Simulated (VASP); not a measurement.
# MnF: results and run times by method

The system is a crystal of composition MnF. A run at the r²SCAN level (2 atoms, 8×8×4 k mesh) needed 80 s in VASP, with 1 MPI rank on an Intel Xeon. Every run below took under five minutes.

Cell: 2 atoms, space group P-6m2, edges of 2.585, 2.585 and 4.221 Å, angles of 90°, 90° and 120°, 12.21 Å³ per atom. Single points with forces, stress and populations, computed with VASP 6.6.1. Settings: an 8×8×4 k mesh; spin-polarised. Hardware for each run: 1 MPI rank on an Intel Xeon.

| Method | Basis | Gap (eV) | Pressure (GPa) | Net moment (μB) | Wall time | Notes |
| --- | --- | --- | --- | --- | --- | --- |
| PBE | PAW (F, Mn_pv), 600 eV | none | −22.1 | 0.05 | 61 s | also fields on a grid |
| r²SCAN | PAW (F, Mn_pv), 660 eV | none | 0.0 | 4.18 | 80 s |  |

No cost ratio is given, since the runs differ in settings. The time of r²SCAN includes a first step with PBE, which took 23 s.

Each step of the r²SCAN run was launched with `mpirun -np 1 vasp_std > vasp.out`.

Each time is the wall time of a single run on a host shared with other jobs, which makes it rough. The results hold for the settings shown, and need not be converged.
